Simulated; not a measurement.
# The cost of calculations on NbCo2Ga

The system is a crystal of composition NbCo2Ga. A relaxation of cell and atoms at the r²SCAN level (4 atoms, 14×14×14 k mesh) took 5.1 min, on 1 thread of an Arm Neoverse V1. Every run below took under ten minutes.

Starting cell: 4 atoms, space group Fm-3m, edges of 4.200 Å, angles of 60°, 13.10 Å³ per atom. Relaxations of cell and atoms, run with an electronic-structure code. Further output: populations. Settings: a 14×14×14 k mesh; spin-polarised.
- PBE (plane waves to 420 eV with PAW): 1.7 min on 1 thread of an Arm Neoverse V2; relaxed volume 13.23 Å³/atom, no gap, net moment 2.00 μB
- r²SCAN (plane waves to 500 eV with PAW): 5.1 min on 1 thread of an Arm Neoverse V1; relaxed volume 12.99 Å³/atom, no gap, net moment 2.00 μB

No ratio is drawn from the two times, since the runs differ in hardware and settings.

The r²SCAN run was launched with `dft run input.yaml --threads 1 --pin off --max-ram 2560MiB --backend cpu --events-out ev --progress --plain --runs-dir out`.

Each time is the wall time of a single run on a host shared with other jobs, which makes it rough. The program was a development build of December 2026, and later builds may differ in speed. With spin, its times can include a search for a lower state. Some runs may not have reached the lowest state. The results hold for the settings shown, and need not be converged.
